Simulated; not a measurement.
What PBE and RPA@PBE cost for CrSO3

CrSO3 has 5 atoms, and is taken here with a charge of −2 and with spin multiplicity 1. A run at the RPA@PBE/def2-TZVPD level (214 basis functions) needed 5.5 s, on 4 threads of an Arm Neoverse V1, building on an earlier run. Every run below took under a minute.

Neighbour distances: Cr–S 2.20 Å, Cr–O 1.62 to 1.63 Å. Single points, run with an electronic-structure code. Settings: def2-TZVPD (214 functions); no search from other starts; started from an earlier run. Each run used 4 threads of an Arm Neoverse V1.

Method      Energy (hartree)  Correlation energy (hartree)  HOMO–LUMO gap (eV)  Wall time  Notes
PBE-D4      −1667.98713       –                             1.90                2.4 s
revPBE-D4   −1668.37310       –                             1.83                2.6 s
r²SCAN-D4   −1668.41706       –                             2.41                5.0 s
HF          −1665.23941       –                             6.95                2.9 s
B3LYP-D4    −1668.57471       –                             2.96                4.2 s
LC-ωPBE     −1668.03762       –                             6.66                3.4 s
r²SCAN0-D4  −1668.24392       –                             3.68                7.5 s
PBE-QIDH    −1667.68712       –                             –                   7.5 s      13 frozen orbitals
MP2         −1667.03685       −1.79742                      –                   13 s       13 frozen orbitals
RPA@PBE     −1667.44350       −2.32741                      –                   5.5 s      13 frozen orbitals

No ratio to PBE-D4 is drawn for the higher levels, because of a start from an earlier run. The highest filled level lies above zero in at least one run, where the extra charge is then held only by the finite basis.

The RPA@PBE run was launched with:
    dft run in.yaml --threads 4 --pin off --events-out ev --progress --plain --max-ram 3916MiB

Each time is the wall time of a single run on a host shared with other jobs, which makes it rough. The program was a development build of December 2026, and later builds may differ in speed. Results belong to these settings; their convergence is not shown here.
